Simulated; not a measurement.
How long does CCSD(T) take for CH7O2Si2?

CH7O2Si2 (SMILES O[SiH]C[SiH2]O) has 12 atoms, and is taken here as neutral and with spin multiplicity 2. A run at the CCSD(T)/def2-TZVPP level (275 basis functions) finished in 9.5 s, on one NVIDIA H100 GPU and 2 threads of an AMD EPYC 7R13 (Zen 3). Every run below took under ten seconds.

Neighbour distances include: Si–O 1.65 to 1.67 Å, Si–C 1.85 to 1.89 Å, Si–H 1.49 to 1.50 Å, O–H 0.96 to 0.97 Å. Single points, computed with an electronic-structure code. Settings: unrestricted. Hardware for each run: one NVIDIA H100 GPU and 2 threads of an AMD EPYC 7R13 (Zen 3).

Method     Basis                       Energy (hartree)  Correlation energy (hartree)  Dipole (D)  Wall time  Notes
PBE-D4     def2-TZVPP (275 functions)  −771.40166        –                             2.87        2.2 s      also forces
r²SCAN-D4  def2-TZVPP (275 functions)  −771.76922        –                             2.91        2.8 s      also forces
B3LYP-D4   def2-TZVPP (275 functions)  −771.97827        –                             2.94        3.4 s      also forces
PBE0-D4    def2-TZVPP (275 functions)  −771.46728        –                             –           4.1 s
ωB97M-V    def2-TZVPP (275 functions)  −771.79792        –                             2.91        4.3 s      also forces
B2PLYP     def2-TZVPP (275 functions)  −771.53760        –                             –           2.7 s      13 frozen orbitals
MP2        def2-QZVPP (521 functions)  −770.69691        −0.95290                      –           4.0 s      13 frozen orbitals
CCSD(T)    def2-TZVPP (275 functions)  −770.67748        −0.96123                      –           9.5 s      13 frozen orbitals

No ratio to PBE-D4/def2-TZVPP is drawn for the higher levels, because of different settings or searches for a lower state.

The CCSD(T)/def2-TZVPP run was launched with:
    dft run in.yaml --threads 2 --pin off --events-out ev --progress --plain --max-ram 22528MiB --backend cuda --devices 0, --max-vram 18GiB

Times are wall-clock times, each measured once on a host shared with other jobs, which makes it rough. Other jobs may have used the GPU too. The program was a development build of December 2026, and later builds may differ in speed. Unless noted, its times include a search for a lower state from other starts. The results hold for the settings shown, and need not be converged.
